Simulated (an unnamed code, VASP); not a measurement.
What r²SCAN cost for SrAuI3

The system is a crystal of composition SrAuI3. A relaxation of cell and atoms at the r²SCAN+rVV10 level (5 atoms, 4×4×4 k mesh) finished in 84 s in the unnamed code, on 2 threads of an AMD EPYC 7R13 (Zen 3).

Starting cell: 5 atoms, space group R3m, edges of 5.816 Å, angles of 87.6°, 39.25 Å³ per atom. Relaxation of cell and atoms, computed with the unnamed code. Settings: plane waves to 500 eV with PAW; a 4×4×4 k mesh; no spin polarisation. r²SCAN+rVV10 took 84 s on 2 threads of an AMD EPYC 7R13 (Zen 3). Result: relaxed volume 40.06 Å³/atom, no gap.

The cell is the same as at the start above. Single point with forces, stress and fields on a grid, run with VASP 6.6.1. Settings: plane waves to 500 eV with PAW (Au, I, Sr_sv); a 4×4×4 k mesh; no spin polarisation; PBEsol. Result: no gap, pressure 0.0 GPa, largest force 0.029 eV/Å.

The r²SCAN+rVV10 run was launched with:
    dft run input.yaml --threads 2 --pin off --max-ram 20275MiB --backend cpu --events-out ev --progress --plain --runs-dir out

Each time is the wall time of a single run on a shared host, where other jobs can slow it. The unnamed code was a development build of December 2026, and later builds may differ in speed. Results belong to these settings; their convergence is not shown here.
